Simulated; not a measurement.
# How long does CCSD(T) take for C3H3F2GaO2?

C3H3F2GaO2 (SMILES FC1=CC=[O+][GaH-]([F])[O]1) has 11 atoms, and is taken here as neutral and with spin multiplicity 1. A run at the CCSD(T)/def2-SVP level (145 basis functions) finished in 1.9 min, on 2 threads of an Arm Neoverse V1. Every run below took under five minutes.

Neighbour distances include: Ga–F 1.76 Å, Ga–O 1.92 to 1.96 Å, C–F 1.31 Å, C–O 1.24 to 1.27 Å. Single points, run with an electronic-structure code. Each run used 2 threads of an Arm Neoverse V1.

| Method | Basis | Energy (hartree) | Correlation energy (hartree) | Wall time | Notes |
| --- | --- | --- | --- | --- | --- |
| MP2 | def2-TZVPP (307 functions) | −2389.15195 | −1.63788 | 20 s | 16 frozen orbitals |
| CCSD(T) | def2-SVP (145 functions) | −2388.07297 | −1.37202 | 1.9 min | 16 frozen orbitals |

No cost ratio is given, since the runs differ in settings.

Another geometry was used too. Neighbour distances include: Ga–F 1.73 Å, Ga–O 1.92 to 1.95 Å, C–F 1.34 Å, C–O 1.24 to 1.27 Å. Single point, computed with an electronic-structure code. Settings: def2-SVP (145 functions); no search from other starts. r²SCAN-D4 took 4.5 s on 2 threads of an Arm Neoverse V1. Result: energy −2390.39053 hartree, HOMO–LUMO gap 4.19 eV.

The CCSD(T)/def2-SVP run was launched with `dft run input.yaml --threads 2 --pin off --max-ram 6090MiB --events-out events.jsonl --progress --plain --runs-dir runs`.

Times are wall-clock times, each measured once on a shared host, where other jobs can slow it. The program was a development build of December 2026, and later builds may differ in speed. Unless noted, its times include a search for a lower state from other starts. The results hold for the settings shown, and need not be converged.
